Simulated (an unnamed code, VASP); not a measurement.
# Timings for SnSiO4: PBEsol and r²SCAN

The system is a crystal of composition SnSiO4. A relaxation of cell and atoms at the r²SCAN+rVV10 level (6 atoms, 6×6×6 k mesh) took 61 s in the unnamed code, on 2 threads of an AMD EPYC 7R13 (Zen 3).

Starting cell: 6 atoms, space group I-4, edges of 5.369 Å, angles of 121.4°, 121.4° and 87.5°, 17.82 Å³ per atom. Relaxation of cell and atoms, run with the unnamed code. Further output: fields on a grid. Settings: plane waves to 500 eV with PAW; a 6×6×6 k mesh; no spin polarisation. r²SCAN+rVV10 took 61 s on 2 threads of an AMD EPYC 7R13 (Zen 3). Result: relaxed volume 17.10 Å³/atom, gap 3.90 eV.

The cell is the same as at the start above. Single point with forces and stress, computed with VASP 6.6.1. Settings: plane waves to 600 eV with PAW (O, Si, Sn_d); a 6×6×6 k mesh; no spin polarisation; PBEsol. Result: gap 3.27 eV, pressure 0.2 GPa, largest force 0.055 eV/Å.

The r²SCAN+rVV10 run was launched with `dft run input.yaml --threads 2 --pin off --max-ram 29491MiB --backend cpu --events-out ev --progress --plain --runs-dir out`.

Each time is the wall time of a single run on a shared host, where other jobs can slow it. The times of the unnamed code are those of a development build of December 2026. Gaps are read on the k mesh, which can miss the band edges. The results hold for the settings shown, and need not be converged.
